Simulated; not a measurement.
# What PBE and CCSD(T) cost for GeSiH5O2Cl

GeSiH5O2Cl (SMILES O[SiH](Cl)[O][GeH3]) has 10 atoms, and is taken here as neutral and with spin multiplicity 1. A run at the CCSD(T)/def2-TZVPP level (264 basis functions) finished in 4.1 min, on 4 threads of an Arm Neoverse V2.

Neighbour distances include: Ge–O 1.79 Å, Si–Cl 2.06 Å, Si–O 1.61 to 1.63 Å, Ge–H 1.53 Å. Single points, computed with an electronic-structure code. Each run used 4 threads of an Arm Neoverse V2.

| Method | Basis | Energy (hartree) | Correlation energy (hartree) | HOMO–LUMO gap (eV) | Dipole (D) | Wall time | Notes |
| --- | --- | --- | --- | --- | --- | --- | --- |
| PBE-D4 | def2-TZVPP (264 functions) | −2979.60313 | – | 6.55 | 1.33 | 2.5 s | also forces |
| r²SCAN-D4 | def2-TZVPP (264 functions) | −2980.28557 | – | 7.28 | 1.36 | 5.0 s | also forces |
| B3LYP-D4 | def2-TZVPP (264 functions) | −2980.51891 | – | 8.42 | 1.33 | 5.5 s | also forces |
| PBE0-D4 | def2-TZVPP (264 functions) | −2979.72737 | – | 8.92 | – | 3.7 s |  |
| ωB97X-V | def2-TZVPP (264 functions) | −2980.06679 | – | 13.41 | – | 9.0 s |  |
| B2PLYP | def2-TZVPP (264 functions) | −2979.70747 | – | – | – | 6.0 s | 21 frozen orbitals |
| MP2 | def2-QZVPP (493 functions) | −2978.16693 | −1.37241 | – | – | 23 s | 21 frozen orbitals |
| CCSD(T) | def2-TZVPP (264 functions) | −2977.83828 | −1.11633 | – | – | 4.1 min | 21 frozen orbitals |

On like hardware and at like settings, r²SCAN-D4/def2-TZVPP took about 2.0 times as long as PBE-D4/def2-TZVPP, and B3LYP-D4/def2-TZVPP about 2.2 times. No ratio to PBE-D4/def2-TZVPP is drawn for the other higher levels, since the runs differ in settings.

The CCSD(T)/def2-TZVPP run was launched with `dft run in.yaml --threads 4 --pin off --events-out ev --progress --plain --max-ram 10444MiB`.

Times are wall-clock times, each measured once on a host shared with other jobs, which makes it rough. The program was a development build of December 2026, and later builds may differ in speed. Unless noted, its times include a search for a lower state from other starts. Results belong to these settings; their convergence is not shown here.
